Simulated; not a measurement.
# The cost of calculations on Li32ZnCl32

The system is a supercell of composition Li32ZnCl32. A run at the r²SCAN level (65 atoms, 1×1×1 shifted k mesh) needed 36 s, on 8 threads of an Arm Neoverse V2. Every run below took under five minutes.

Starting cell: 65 atoms, edges of 10.133 Å, angles of 90°, 16.01 Å³ per atom. Relaxation of the atoms, run with an electronic-structure code. Further output: populations. Settings: plane waves to 420 eV with PAW; a 1×1×1 shifted k mesh; no spin polarisation; symmetry off. PBEsol took 83 s on 8 threads of an Arm Neoverse N1. Result: gap 2.86 eV.

Cell: 65 atoms, edges of 10.133 Å, angles of 90°, 16.01 Å³ per atom. Its atoms' positions may differ from those above. Single point with forces, populations and analysis of states, computed with an electronic-structure code. Settings: plane waves to 500 eV with PAW; a 1×1×1 shifted k mesh; no spin polarisation; symmetry off. r²SCAN took 36 s on 8 threads of an Arm Neoverse V2. Result: gap 3.30 eV, largest force 0.033 eV/Å.

The r²SCAN run was launched with `dft run in.yaml --threads 8 --pin off --max-ram 13300MiB --runs-dir r --events-out ev --progress --plain`.

Each time is the wall time of a single run on a host shared with other jobs, which makes it rough. The times of the program are those of a development build of December 2026. Gaps lie between the cell's highest filled and lowest empty level on the k mesh. The results hold for the settings shown, and need not be converged.
